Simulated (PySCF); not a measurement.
Timings for C5H5OS: LDA and PBE0

C5H5OS (SMILES Cc1ccoc1[S-]) has 12 atoms, and is taken here with a charge of −1 and with spin multiplicity 1. An NMR calculation at the PBE0/def2-TZVP level (253 basis functions) finished in 48 s in PySCF, on 1 thread of an Intel Xeon Platinum 8488C (Sapphire Rapids). Every run below took under a minute.

Neighbour distances: C–S 1.69 Å, C–O 1.36 to 1.37 Å, C–C 1.36 to 1.49 Å, C–H 1.07 to 1.09 Å. NMR calculations, computed with PySCF 2.14.0 (with in-house routines). Settings: density fitting. Each run used 1 thread of an Intel Xeon Platinum 8488C (Sapphire Rapids).

Method  Basis                      Mean C shielding (ppm)  Mean H shielding (ppm)  HOMO–LUMO gap (eV)  Wall time
LDA     STO-3G (44 functions)      145.5                   30.45                   3.17                4.5 s
PBE0    def2-TZVP (253 functions)  79.4                    27.99                   5.00                48 s

No cost ratio is given, since the runs differ in settings.

Each time is the wall time of a single run on a shared host, where other jobs can slow it. Results belong to these settings; their convergence is not shown here.
